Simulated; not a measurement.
# The cost of calculations on CH3O

CH3O has 5 atoms, and is taken here as neutral and with spin multiplicity 2. A run at the CCSD(T)/def2-TZVPP level (104 basis functions) needed 4.1 s, on 2 threads of an Intel Xeon 6975P-C (Granite Rapids).

Neighbour distances: C–O 1.76 Å, O–H 0.96 to 0.97 Å, C–H 1.12 Å. Single points, run with an electronic-structure code. Settings: def2-TZVPP (104 functions); unrestricted. Each run used 2 threads of an Intel Xeon 6975P-C (Granite Rapids).

| Method | Energy (hartree) | Correlation energy (hartree) | Wall time | Notes |
| --- | --- | --- | --- | --- |
| PBE-D4 | −114.84700 | – | 0.55 s |  |
| r²SCAN-D4 | −114.91986 | – | 1.1 s |  |
| B3LYP-D4 | −114.99001 | – | 0.60 s |  |
| PBE0-D4 | −114.85005 | – | 0.55 s |  |
| ωB97M-V | −114.93304 | – | 1.6 s |  |
| CCSD(T) | −114.76695 | −0.42101 | 4.1 s | 2 frozen orbitals |

No ratio to PBE-D4 is drawn for the higher levels, because of different settings or searches for a lower state.

The CCSD(T) run was launched with `dft run in.yaml --threads 2 --pin off --events-out ev --progress --plain --max-ram 4352MiB`.

Times are wall-clock times, each measured once on a host shared with other jobs, which makes it rough. The program was a development build of December 2026, and later builds may differ in speed. Unless noted, its times include a search for a lower state from other starts. The results hold for the settings shown, and need not be converged.
